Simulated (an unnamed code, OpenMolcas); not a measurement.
The cost of calculations on Si2H4F2

Si2H4F2 (SMILES F[SiH](F)[SiH3]) has 8 atoms, and is taken here as neutral and with spin multiplicity 3, which need not be its ground state. A run at the CCSD(T)/cc-pVDZ level (84 basis functions) needed 72 s in the unnamed code, on 1 thread of an Intel Xeon 6975P-C (Granite Rapids).

Neighbour distances: Si–Si 2.34 Å, Si–F 1.59 Å, Si–H 1.48 to 1.49 Å. Single points, computed with the unnamed code. Settings: cc-pVDZ (84 functions); unrestricted. Hardware for each run: 1 thread of an Intel Xeon 6975P-C (Granite Rapids).

Method   Energy (hartree)  Correlation energy (hartree)  Wall time  Notes
PBE      −780.45545        –                             27 s
revPBE   −780.76064        –                             36 s
r²SCAN   −780.81503        –                             74 s
HF       −778.93953        –                             23 s
HSE06    −780.48893        –                             38 s
PBE0     −780.50987        –                             40 s
ωB97M-V  −780.83231        –                             2.0 min
B2PLYP   −780.53331        –                             61 s       12 frozen orbitals
MP2      −779.50334        −0.56381                      18 s       12 frozen orbitals
RPA@PBE  −779.82267        −0.94566                      39 s       12 frozen orbitals
CCSD(T)  −779.55640        −0.61688                      72 s       12 frozen orbitals

No ratio to PBE is drawn for the higher levels, because of different settings or searches for a lower state. MP2 gives 91 % of the correlation energy of CCSD(T).

The geometry is the same as above. Single points, run with OpenMolcas 26.06. Settings: cc-pVDZ (84 functions). Hardware for each run: 1 thread of an Arm Neoverse V1.

Method   Energy (hartree)  Dipole (D)  Notes
PBE      −780.45545        1.35        unrestricted
r²SCAN   −780.81506        1.55        unrestricted
HF       −778.93951        2.33        unrestricted
PBE0     −780.50987        1.74        unrestricted
CCSD(T)  −779.55630        –           12 frozen orbitals; restricted open-shell

The CCSD(T) (unnamed code) run was launched with:
    dft run run.yaml --threads 1 --pin off --max-ram 3480MiB --events-out events.jsonl --progress --plain --runs-dir runs

Each time is the wall time of a single run on a shared host, where other jobs can slow it. The unnamed code was a development build of December 2026, and later builds may differ in speed. Unless noted, its times include a search for a lower state from other starts. The results hold for the settings shown, and need not be converged.
